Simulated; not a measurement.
# CH3FInSi: results and run times by method

CH3FInSi (SMILES C[Si][In+][F]) has 7 atoms, and is taken here with a charge of +1 and with spin multiplicity 1. A run at the r²SCAN-D4/def2-SVP level (87 basis functions) finished in 1.2 s, on 1 thread of an Intel Xeon 6975P-C (Granite Rapids). Every run below took under ten seconds.

Neighbour distances: In–Si 2.99 Å, In–F 2.00 Å, Si–C 1.88 Å, C–H 1.09 to 1.10 Å. Single points, computed with an electronic-structure code. Hardware for each run: 1 thread of an Intel Xeon 6975P-C (Granite Rapids).
- r²SCAN-D4 (def2-SVP, 87 functions; no search from other starts; core potential): 1.2 s; energy −618.87459 hartree, HOMO–LUMO gap 2.36 eV
- HF (STO-3G, 49 functions): 0.52 s; energy −6105.48993 hartree

No ratio is drawn from the two times, since the runs differ in settings.

The r²SCAN-D4/def2-SVP run was launched with `dft run input.yaml --threads 1 --pin off --max-ram 2610MiB --events-out events.jsonl --progress --plain --runs-dir runs`.

Each time is the wall time of a single run on a shared host, where other jobs can slow it. The program was a development build of December 2026, and later builds may differ in speed. Unless noted, its times include a search for a lower state from other starts. Results belong to these settings; their convergence is not shown here.
